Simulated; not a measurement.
# Hf32CO64: results and run times by method

The system is a supercell of composition Hf32CO64 with a charge of +1 per cell. A run at the HSE06 level (97 atoms, 1×1×1 k mesh) needed 1.9 min, on one NVIDIA H100 GPU and 4 threads of an AMD EPYC 7R13 (Zen 3), building on an earlier run.

Cell: 97 atoms, edges of 10.589, 11.438 and 10.203 Å, angles of 90°, 90° and 62.4°, 11.29 Å³ per atom. Single points with forces, run with an electronic-structure code. Settings: spin-polarised; total moment held. Each run used one NVIDIA H100 GPU and 4 threads of an AMD EPYC 7R13 (Zen 3).

| Method | Basis | k mesh | Gap (eV) | Largest force (eV/Å) | Net moment (μB) | Wall time | Notes |
| --- | --- | --- | --- | --- | --- | --- | --- |
| PBE | PAW (an earlier set), 420 eV | 2×2×2 shifted | 1.11 | 0.034 | 1.00 | 56 s | started from an earlier run; also populations, field gradients and analysis of states |
| r²SCAN | PAW (an earlier set), 500 eV | 1×1×1 | 1.81 | 0.141 | 1.00 | 12 s |  |
| HSE06 | PAW (an earlier set), 420 eV | 1×1×1 | 2.64 | 0.454 | 1.00 | 1.9 min | started from an earlier run; also populations, field gradients and analysis of states |

No ratio to PBE is drawn for r²SCAN or HSE06, since the runs differ in settings.

Each time is the wall time of a single run on a shared host, where other jobs can slow it. Other jobs may have used the GPU too. The times of the program are those of a development build of December 2026. With spin, its times can include a search for a lower state. Gaps lie between the cell's highest filled and lowest empty level on the k mesh. The results hold for the settings shown, and need not be converged.
